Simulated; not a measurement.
# How long does CCSD(T) take for Li6S2?

Li6S2 has 8 atoms, and is taken here as neutral and with spin multiplicity 1. A run at the CCSD(T)/def2-TZVPP level (198 basis functions) took 65 s, on 4 threads of an AMD EPYC 7R43 (Zen 3), building on an earlier run.

Neighbour distances: Li–S 2.11 to 2.31 Å, Li–Li 2.54 to 3.16 Å. Single points, run with an electronic-structure code. Settings: no search from other starts; started from an earlier run. Each one ran with 4 threads of an AMD EPYC 7R43 (Zen 3).
- PBE-D4 (def2-TZVP, 158 functions; also forces): 2.0 s; energy −841.30093 hartree, HOMO–LUMO gap 1.25 eV, dipole 5.75 D
- r²SCAN-D4 (def2-TZVP, 158 functions): 3.9 s; energy −841.69553 hartree, HOMO–LUMO gap 1.72 eV
- PBE0-D4 (def2-TZVP, 158 functions): 2.6 s; energy −841.39274 hartree, HOMO–LUMO gap 2.32 eV
- ωB97X-V (def2-TZVP, 158 functions): 9.0 s; energy −841.62562 hartree, HOMO–LUMO gap 5.07 eV
- PBE-QIDH (def2-TZVP, 158 functions; 10 frozen orbitals): 4.1 s; energy −841.23298 hartree
- CCSD(T) (def2-TZVPP, 198 functions; 10 frozen orbitals): 65 s; energy −840.73767 hartree, correlation energy −0.69512 hartree

No ratio to PBE-D4/def2-TZVP is drawn for the higher levels, since the runs differ in settings.

The CCSD(T)/def2-TZVPP run was launched with `dft run in.yaml --threads 4 --pin off --events-out ev --progress --plain --max-ram 3916MiB`.

Each time is the wall time of a single run on a shared host, where other jobs can slow it. The times of the program are those of a development build of December 2026. The results hold for the settings shown, and need not be converged.
